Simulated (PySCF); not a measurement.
# Timings for C7H6Cl2: mPW1PW91 and PBE0

C7H6Cl2 (SMILES ClC(Cl)C1=CC2C3C1C23) has 15 atoms, and is taken here as neutral and with spin multiplicity 1. A TDDFT calculation at the PBE0/def2-SVPD level (242 basis functions) finished in 56 s in PySCF, on 1 thread of an Arm Neoverse V2. Every run below took under a minute.

Neighbour distances: C–Cl 1.79 Å, C–C 1.34 to 1.52 Å, C–H 1.07 to 1.09 Å. TDDFT calculation with polarisability and fields on a grid, run with PySCF 2.14.0 (with in-house routines). Settings: def2-SVPD (242 functions); density fitting. PBE0 (6 singlets and 2 triplets) took 56 s on 1 thread of an Arm Neoverse V2. Result: lowest singlet excitation 5.21 eV, HOMO–LUMO gap 5.98 eV.

Neighbour distances: C–Cl 1.79 Å, C–C 1.34 to 1.52 Å, C–H 1.07 to 1.09 Å. TDDFT calculation with polarisability, run with PySCF 2.14.0 (with in-house routines). Settings: 6-31++G** (206 functions); density fitting; continuum solvent, cyclohexane. mPW1PW91 (6 singlets and 2 triplets) took 39 s on 1 thread of an Arm Neoverse V1. Result: lowest singlet excitation 5.10 eV, HOMO–LUMO gap 5.95 eV.

Each time is the wall time of a single run on a host shared with other jobs, which makes it rough. The results hold for the settings shown, and need not be converged.
